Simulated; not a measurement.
What LDA and CCSD(T) cost for CH5InS2

CH5InS2 (SMILES [CH3][In]([SH])[SH]) has 9 atoms, and is taken here as neutral and with spin multiplicity 1. A run at the CCSD(T)/def2-TZVPP level (235 basis functions) took 1.7 min, on 4 threads of an Intel Xeon Platinum 8375C (Ice Lake).

Neighbour distances: In–S 2.39 Å, In–C 2.14 Å, S–H 1.34 Å, C–H 1.09 Å. Single points, run with an electronic-structure code. Settings: core potential. Each one ran with 4 threads of an Intel Xeon Platinum 8375C (Ice Lake).

Method      Basis                       Energy (hartree)  Correlation energy (hartree)  HOMO–LUMO gap (eV)  Dipole (D)  Wall time  Notes
LDA         def2-TZVPP (235 functions)  −1024.29078       –                             4.12                –           1.5 s
revPBE-D4   def2-TZVPP (235 functions)  −1027.65933       –                             4.29                –           2.8 s
B97M-V      def2-TZVPP (235 functions)  −1027.54871       –                             4.68                –           10 s
r²SCAN-D4   def2-TZVPP (235 functions)  −1027.74232       –                             4.78                2.43        6.0 s      also forces
HSE06-D4    def2-TZVPP (235 functions)  −1027.40766       –                             5.45                –           5.5 s
PBE0-D4     def2-TZVPP (235 functions)  −1027.42669       –                             6.20                –           3.8 s
r²SCAN0-D4  def2-TZVPP (235 functions)  −1027.69678       –                             6.52                –           6.0 s
PBE-QIDH    def2-TZVPP (235 functions)  −1027.04061       –                             –                   –           5.0 s      15 frozen orbitals
MP2         def2-QZVPP (429 functions)  −1026.24773       −1.05467                      –                   –           20 s       15 frozen orbitals
RPA@PBE     def2-TZVPP (235 functions)  −1026.43061       −1.32124                      –                   –           5.5 s      15 frozen orbitals
CCSD(T)     def2-TZVPP (235 functions)  −1026.06699       −0.89959                      –                   –           1.7 min    15 frozen orbitals

On like hardware and at like settings, PBE-QIDH/def2-TZVPP took about 3.3 times as long as LDA/def2-TZVPP, RPA@PBE/def2-TZVPP about 3.7 times and CCSD(T)/def2-TZVPP about 68 times. No ratio to LDA/def2-TZVPP is drawn for r²SCAN-D4/def2-TZVPP or MP2/def2-QZVPP, since the runs differ in settings.

Each time is the wall time of a single run on a host shared with other jobs, which makes it rough. The program was a development build of December 2026, and later builds may differ in speed. Unless noted, its times include a search for a lower state from other starts. The results hold for the settings shown, and need not be converged.
